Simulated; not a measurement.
How long does CCSD(T) take for C2H7AlOS?

C2H7AlOS has 12 atoms, and is taken here as neutral and with spin multiplicity 1. A run at the CCSD(T)/def2-TZVPP level (275 basis functions) finished in 3.4 min, on 4 threads of an Arm Neoverse V1. Every run below took under five minutes.

Neighbour distances include: C–S 1.73 to 1.81 Å, Al–O 1.95 Å, Al–C 1.96 Å, C–O 1.56 Å. Single points, computed with an electronic-structure code. Hardware for each run: 4 threads of an Arm Neoverse V1.

Method     Basis                       Energy (hartree)  Correlation energy (hartree)  HOMO–LUMO gap (eV)  Dipole (D)  Wall time  Notes
PBE-D4     def2-TZVPP (275 functions)  −795.84241        –                             4.78                2.99        3.1 s      also forces
r²SCAN-D4  def2-TZVPP (275 functions)  −796.19645        –                             5.42                3.02        6.0 s      also forces
B3LYP-D4   def2-TZVPP (275 functions)  −796.39607        –                             6.30                2.91        6.0 s      also forces
PBE0-D4    def2-TZVPP (275 functions)  −795.90815        –                             6.75                –           3.9 s
ωB97X-V    def2-TZVPP (275 functions)  −796.18712        –                             10.93               –           9.5 s
B2PLYP     def2-TZVPP (275 functions)  −795.96312        –                             –                   –           7.0 s      13 frozen orbitals
MP2        def2-QZVPP (521 functions)  −795.12214        −0.91682                      –                   –           29 s       13 frozen orbitals
CCSD(T)    def2-TZVPP (275 functions)  −795.11975        −0.94043                      –                   –           3.4 min    13 frozen orbitals

At the same numerical settings on the same kind of machine, r²SCAN-D4/def2-TZVPP took about 1.9 times as long as PBE-D4/def2-TZVPP, and B3LYP-D4/def2-TZVPP about 1.9 times. No ratio to PBE-D4/def2-TZVPP is drawn for the other higher levels, since the runs differ in settings.

The CCSD(T)/def2-TZVPP run was launched with:
    dft run in.yaml --threads 4 --pin off --events-out ev --progress --plain --max-ram 10444MiB

Times are wall-clock times, each measured once on a shared host, where other jobs can slow it. The times of the program are those of a development build of December 2026. Unless noted, its times include a search for a lower state from other starts. The results hold for the settings shown, and need not be converged.
